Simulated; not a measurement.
# Timings for C2H7NOSn: PBE, CCSD(T) and more

C2H7NOSn has 12 atoms, and is taken here as neutral and with spin multiplicity 1. A run at the CCSD(T)/def2-TZVPP level (272 basis functions) took 10 min, on 4 threads of an AMD EPYC.

Neighbour distances include: Sn–O 2.52 Å, Sn–N 2.07 Å, Sn–C 2.20 Å, C–O 1.21 Å. Single points, computed with an electronic-structure code. Settings: core potential. Each run used 4 threads of an AMD EPYC.

| Method | Basis | Energy (hartree) | Correlation energy (hartree) | HOMO–LUMO gap (eV) | Dipole (D) | Wall time | Notes |
| --- | --- | --- | --- | --- | --- | --- | --- |
| PBE-D4 | def2-TZVPP (272 functions) | −424.53267 | – | 1.64 | 2.74 | 5.5 s | also forces |
| r²SCAN-D4 | def2-TZVPP (272 functions) | −424.74448 | – | 2.04 | 2.91 | 8.5 s | also forces |
| B3LYP-D4 | def2-TZVPP (272 functions) | −424.88088 | – | 3.33 | 2.86 | 11 s | also forces |
| PBE0-D4 | def2-TZVPP (272 functions) | −424.54697 | – | 3.77 | – | 6.5 s |  |
| ωB97X-V | def2-TZVPP (272 functions) | −424.69207 | – | 8.34 | – | 14 s |  |
| B2PLYP | def2-TZVPP (272 functions) | −424.40796 | – | – | – | 12 s | 8 frozen orbitals |
| MP2 | def2-QZVPP (520 functions) | −423.94585 | −1.38510 | – | – | 61 s | 8 frozen orbitals |
| CCSD(T) | def2-TZVPP (272 functions) | −423.73095 | −1.18223 | – | – | 10 min | 8 frozen orbitals |

At the same numerical settings on the same kind of machine, r²SCAN-D4/def2-TZVPP took about 1.5 times as long as PBE-D4/def2-TZVPP, and B3LYP-D4/def2-TZVPP about 1.9 times. No ratio to PBE-D4/def2-TZVPP is drawn for the other higher levels, since the runs differ in settings.

The CCSD(T)/def2-TZVPP run was launched with `dft run in.yaml --threads 4 --pin off --events-out ev --progress --plain --max-ram 10444MiB`.

Each time is the wall time of a single run on a host shared with other jobs, which makes it rough. The program was a development build of December 2026, and later builds may differ in speed. Unless noted, its times include a search for a lower state from other starts. The results hold for the settings shown, and need not be converged.
